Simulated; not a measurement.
# CuSiPF: results and run times by method

CuSiPF (SMILES [F][Cu-][P+]#[Si]) has 4 atoms, and is taken here as neutral and with spin multiplicity 2. A run at the r²SCAN-D4/def2-SVP level (81 basis functions) finished in 15 s, on 1 thread of an Intel Xeon at 2.7 GHz.

Neighbour distances: Cu–P 2.21 Å, Cu–F 1.70 Å, Si–P 2.12 Å. Single points, computed with an electronic-structure code. Settings: unrestricted. Each one ran with 1 thread of an Intel Xeon at 2.7 GHz.

| Method | Basis | Energy (hartree) | Wall time | Notes |
| --- | --- | --- | --- | --- |
| r²SCAN-D4 | def2-SVP (81 functions) | −2370.56589 | 15 s | no search from other starts |
| HF | STO-3G (41 functions) | −2340.99261 | 32 s |  |

No ratio is drawn from the two times, since the runs differ in settings. ⟨S²⟩ of the unrestricted determinant reaches 2.25, against 0.75 for a pure spin state.

The r²SCAN-D4/def2-SVP run was launched with `dft run input.yaml --threads 1 --pin off --max-ram 2610MiB --events-out events.jsonl --progress --plain --runs-dir runs`.

Times are wall-clock times, each measured once on a host shared with other jobs, which makes it rough. The program was a development build of December 2026, and later builds may differ in speed. Unless noted, its times include a search for a lower state from other starts. Results belong to these settings; their convergence is not shown here.
